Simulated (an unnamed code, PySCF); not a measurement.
# What PBE and CCSD(T) cost for Si9H14

Si9H14 has 23 atoms, and is taken here as neutral and with spin multiplicity 1.

Neighbour distances: Si–Si 2.35 to 2.38 Å, Si–H 1.50 Å. Single points, run with the unnamed code. Settings: def2-TZVPP. Hardware for each run: one NVIDIA H100 GPU and 4 threads of an AMD EPYC 7R13 (Zen 3).

| Method | Energy (hartree) | Dipole (D) | Wall time | Notes |
| --- | --- | --- | --- | --- |
| LDA | −2603.50397 | 0.13 | 3.1 s | also forces |
| PBE-D4 | −2612.68996 | 0.14 | 2.5 s | also forces |
| B97M-V | −2613.35702 | 0.19 | 4.9 s | also forces |
| r²SCAN-D4 | −2613.78063 | 0.15 | 3.5 s | also forces |
| B3LYP-D4 | −2614.24079 | 0.18 | 3.9 s | also forces |
| PBE0-D4 | −2612.95224 | 0.16 | 3.7 s | also forces |
| ωB97M-V | −2613.77168 | 0.17 | 6.3 s | also forces |
| PBE-QIDH | −2612.13607 | – | 4.6 s |  |
| MP2 | −2609.76057 | – | 2.2 s |  |
| CCSD(T) | −2609.96463 | – | 39 s |  |

No ratio to PBE-D4 is drawn for the higher levels, because of different settings or a GPU on a shared host.

The geometry is the same as above. Single points, computed with PySCF 2.14.0. Settings: density fitting. Each one ran with 4 threads of an Intel Xeon Platinum 8259CL (Cascade Lake).

| Method | Basis | Energy (hartree) | Correlation energy (hartree) | HOMO–LUMO gap (eV) | Dipole (D) | Notes |
| --- | --- | --- | --- | --- | --- | --- |
| PBE-D4 | def2-TZVPP (574 functions) | −2612.69023 | – | 4.17 | 0.15 |  |
| r²SCAN-D4 | def2-TZVPP (574 functions) | −2613.78083 | – | 4.52 | 0.15 |  |
| PBE0-D4 | def2-TZVPP (574 functions) | −2612.95246 | – | 5.83 | 0.16 |  |
| B2PLYP | def2-TZVPP (574 functions) | −2612.88063 | – | – | – | 45 frozen orbitals |
| MP2 | def2-TZVPP (574 functions) | −2609.75961 | −1.09459 | – | – | 45 frozen orbitals |
| CCSD(T) | def2-SVP (232 functions) | −2608.82214 | −1.06245 | – | – | 45 frozen orbitals |

The CCSD(T)/def2-SVP run was launched with `python input.py`.

Times are wall-clock times, each measured once on a host shared with other jobs, which makes it rough. Other jobs may have used the GPU too. The times of the unnamed code are those of a development build of December 2026. Unless noted, its times include a search for a lower state from other starts. Results belong to these settings; their convergence is not shown here.
